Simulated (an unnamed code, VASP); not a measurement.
# Timings for SnTeSe: PBE, HSE06 and more

The system is a slab of composition SnTeSe. A run at the HSE06 level (3 atoms, 6×6×1 k mesh) needed 32 s in the unnamed code, on one NVIDIA H100 GPU and 2 threads of an AMD EPYC 7R13 (Zen 3).

Cell: 3 atoms, edges of 3.992, 3.992 and 30.337 Å, angles of 90°, 90° and 120°. Single points with forces, stress and bands on a path, computed with the unnamed code. Settings: no spin polarisation.

| Method | Basis | k mesh | Gap (eV) | Largest force (eV/Å) | Wall time | Hardware |
| --- | --- | --- | --- | --- | --- | --- |
| PBE | PAW, 420 eV | 12×12×1 | none | 0.384 | 12 s | 2 threads, AMD EPYC 7R13 (Zen 3) |
| r²SCAN | PAW, 500 eV | 12×12×1 | 0.15 | 0.018 | 23 s | 2 threads, AMD EPYC 7R13 (Zen 3) |
| HSE06 | PAW, 420 eV | 6×6×1 | 0.41 | 0.187 | 32 s | 1 × NVIDIA H100 + 2 threads, AMD EPYC 7R13 (Zen 3) |
| PBE0 | PAW, 420 eV | 6×6×1 | 1.05 | 0.214 | 29 s | 1 × NVIDIA H100 + 2 threads, AMD EPYC 7R13 (Zen 3) |

No ratio to PBE is drawn for r²SCAN, HSE06 or PBE0, since the runs differ in hardware or settings.

The cell is the same as above. Single points with forces and stress, run with VASP 6.6.1. Settings: a 6×6×1 k mesh; no spin polarisation.

| Method | Basis | Gap (eV) | Largest force (eV/Å) | Hardware | Notes |
| --- | --- | --- | --- | --- | --- |
| PBE | PAW (Se, Sn_d, Te), 400 eV | none | 0.497 | 1 MPI rank, Intel Xeon |  |
| r²SCAN | PAW (Se, Sn_d, Te), 520 eV | 0.15 | 0.017 | 1 MPI rank, Intel Xeon 6975P-C (Granite Rapids) | also fields on a grid |
| HSE06 | PAW (Se, Sn_d, Te), 520 eV | 0.42 | 0.217 | 1 MPI rank, Intel Xeon | also fields on a grid |

The starting cell is the same as above. Relaxation of the atoms and part of the cell, computed with the unnamed code. Further output: fields on a grid. Settings: plane waves to 420 eV with PAW; a 6×6×1 k mesh; no spin polarisation. HSE06 took 4.9 min on one NVIDIA H100 GPU and 2 threads of an AMD EPYC 7R13 (Zen 3). Result: gap 0.45 eV.

Another structure of this composition, at the start: 3 atoms, edges of 3.978, 3.978 and 30.337 Å, angles of 90°, 90° and 120°. Relaxations of the atoms and part of the cell, run with the unnamed code. Settings: a 6×6×1 k mesh; no spin polarisation. Hardware for each run: one NVIDIA H100 GPU and 2 threads of an AMD EPYC 7R13 (Zen 3).

| Method | Basis | Gap (eV) | Wall time | Notes |
| --- | --- | --- | --- | --- |
| LDA | PAW, 420 eV | none | 5.1 s |  |
| r²SCAN | PAW, 500 eV | 0.15 | 45 s | also fields on a grid |

No cost ratio is given, since the runs differ in settings.

Each step of the HSE06 (VASP) run was launched with `mpirun -np 1 vasp_std > vasp.out`.

Times are wall-clock times, each measured once on a shared host, where other jobs can slow it. Other jobs may have used the GPU too. The times of the unnamed code are those of a development build of December 2026. Gaps lie between the cell's highest filled and lowest empty level on the k mesh. The results hold for the settings shown, and need not be converged.
